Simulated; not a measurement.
What PBE and CCSD(T) cost for Ga2Cl3

Ga2Cl3 has 5 atoms, and is taken here as neutral and with spin multiplicity 2. A run at the CCSD(T)/def2-SVP level (118 basis functions) needed 34 s, on 4 threads of an Arm Neoverse V1, building on an earlier run. Every run below took under a minute.

Neighbour distances: Ga–Ga 2.53 Å, Ga–Cl 2.16 to 2.17 Å. Single points, run with an electronic-structure code. Settings: unrestricted; no search from other starts. Each run used 4 threads of an Arm Neoverse V1.

Method      Basis                      Energy (hartree)  Correlation energy (hartree)  Wall time  Notes
BLYP-D4     def2-TZVP (207 functions)  −5230.67254       –                             3.9 s      started from an earlier run
PBE-D4      def2-TZVP (207 functions)  −5229.38418       –                             3.6 s      started from an earlier run
r²SCAN-D4   def2-TZVP (207 functions)  −5230.41216       –                             11 s       started from an earlier run
HF          6-31G (93 functions)       −5224.41627       –                             1.4 s
B3LYP-D4    6-31G (93 functions)       −5229.83544       –                             2.8 s
PBE0-D4     def2-TZVP (207 functions)  −5229.56766       –                             8.5 s      started from an earlier run
r²SCAN0-D4  def2-TZVP (207 functions)  −5230.34938       –                             15 s       started from an earlier run
MP2         def2-TZVP (207 functions)  −5226.17729       −0.95486                      6.5 s      33 frozen orbitals; started from an earlier run
RPA@PBE     def2-TZVP (207 functions)  −5226.64704       −1.52595                      7.0 s      33 frozen orbitals; started from an earlier run
CCSD(T)     def2-SVP (118 functions)   −5225.07255       −0.82141                      34 s       33 frozen orbitals; started from an earlier run

At the same numerical settings on the same kind of machine, B3LYP-D4/6-31G took about 2.0 times as long as HF/6-31G. No ratio to HF/6-31G is drawn for the other higher levels, since the runs differ in settings.

The CCSD(T)/def2-SVP run was launched with:
    dft run in.yaml --threads 4 --pin off --events-out ev --progress --plain --max-ram 8704MiB

Times are wall-clock times, each measured once on a shared host, where other jobs can slow it. The program was a development build of December 2026, and later builds may differ in speed. The results hold for the settings shown, and need not be converged.
